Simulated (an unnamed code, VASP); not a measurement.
# Be32Zn4O36 at 2 levels of theory: results, times and hardware

The system is a slab of composition Be32Zn4O36. A run at the HSE06 level (72 atoms, 1×1×1 k mesh) finished in 1.7 min in the unnamed code, on one NVIDIA H100 GPU and 2 threads of an AMD EPYC 7R13 (Zen 3).

Cell: 72 atoms, edges of 16.148, 16.082 and 15.000 Å, angles of 90°, 90° and 120°. Single point with forces, populations and analysis of states, run with the unnamed code. Settings: plane waves to 420 eV with PAW; a 1×1×1 k mesh; no spin polarisation. HSE06 took 1.7 min on one NVIDIA H100 GPU and 2 threads of an AMD EPYC 7R13 (Zen 3). Result: gap 6.06 eV, largest force 0.210 eV/Å.

Another structure of this composition: 72 atoms, edges of 16.377, 16.377 and 15.000 Å, angles of 90°, 90° and 120°. Single point with forces, stress and fields on a grid, computed with VASP 6.6.1. Settings: plane waves to 520 eV with PAW (Be, O, Zn); a 1×1×1 k mesh; no spin polarisation; PBEsol on one NVIDIA H100 GPU and 1 MPI rank on an AMD EPYC 7R13 (Zen 3). Result: gap 3.42 eV, largest force 14.842 eV/Å.

The forces show that the atoms are well away from equilibrium. A busy host probably lengthened the run of PBEsol.

The HSE06 run was launched with `dft run in.yaml --threads 2 --pin off --max-ram 30400MiB --runs-dir r --events-out ev --progress --plain --backend cuda --devices 0, --max-vram 18GiB`.

Times are wall-clock times, each measured once on a host shared with other jobs, which makes it rough. Other jobs may have used the GPU too. The unnamed code was a development build of December 2026, and later builds may differ in speed. Gaps lie between the cell's highest filled and lowest empty level on the k mesh. Results belong to these settings; their convergence is not shown here.
